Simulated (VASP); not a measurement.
# What PBE and r²SCAN cost for SnSe2O6

The system is a periodic cell of composition SnSe2O6. A run at the r²SCAN level (36 atoms, 3×3×3 k mesh) needed 2.9 min in VASP, on one NVIDIA H100 GPU and 1 MPI rank on an AMD EPYC 7R13 (Zen 3). Every run below took under five minutes.

Cell: 36 atoms, space group Pa-3, edges of 8.234 Å, angles of 90°, 15.51 Å³ per atom. Single points with forces, stress and field gradients, computed with VASP 6.6.1. Settings: a 3×3×3 k mesh; no spin polarisation. Each one ran with one NVIDIA H100 GPU and 1 MPI rank on an AMD EPYC 7R13 (Zen 3).

| Method | Basis | Gap (eV) | Pressure (GPa) | Largest force (eV/Å) | Wall time |
| --- | --- | --- | --- | --- | --- |
| PBE | PAW (O, Se, Sn_d), 520 eV | 3.01 | 5.7 | 0.952 | 52 s |
| r²SCAN | PAW (O, Se, Sn_d), 580 eV | 3.69 | 0.0 | 0.015 | 2.9 min |

No ratio is drawn from the two times, since the runs differ in settings. The time of r²SCAN includes a first step with PBE, which took 50 s.

Each step of the r²SCAN run was launched with `mpirun -np 1 vasp_std > vasp.out`.

Each time is the wall time of a single run on a host shared with other jobs, which makes it rough. Other jobs may have used the GPU too. Gaps are read on the k mesh, which can miss the band edges. Results belong to these settings; their convergence is not shown here.
